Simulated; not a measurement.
# How long does CCSD(T) take for CH3LiN?

CH3LiN has 6 atoms, and is taken here as neutral and with spin multiplicity 2. A run at the CCSD(T)/def2-TZVPP level (123 basis functions) needed 21 s, on 2 threads of an Arm Neoverse V2. Every run below took under a minute.

Neighbour distances include: C–N 1.39 Å, Li–N 1.80 Å, Li–C 2.08 Å, C–H 1.10 to 1.19 Å. Single points, run with an electronic-structure code. Settings: def2-TZVPP (123 functions); unrestricted. Hardware for each run: 2 threads of an Arm Neoverse V2.

| Method | Energy (hartree) | Correlation energy (hartree) | Wall time | Notes |
| --- | --- | --- | --- | --- |
| PBE-D4 | −101.99301 | – | 2.8 s |  |
| r²SCAN-D4 | −102.07655 | – | 4.1 s |  |
| B3LYP-D4 | −102.15231 | – | 2.4 s |  |
| PBE0-D4 | −102.00280 | – | 2.5 s |  |
| ωB97M-V | −102.07888 | – | 15 s |  |
| CCSD(T) | −101.91713 | −0.44088 | 21 s | 2 frozen orbitals |

No ratio to PBE-D4 is drawn for the higher levels, because of different settings or searches for a lower state.

The CCSD(T) run was launched with `dft run in.yaml --threads 2 --pin off --events-out ev --progress --plain --max-ram 4352MiB`.

Each time is the wall time of a single run on a shared host, where other jobs can slow it. The program was a development build of December 2026, and later builds may differ in speed. Unless noted, its times include a search for a lower state from other starts. The results hold for the settings shown, and need not be converged.
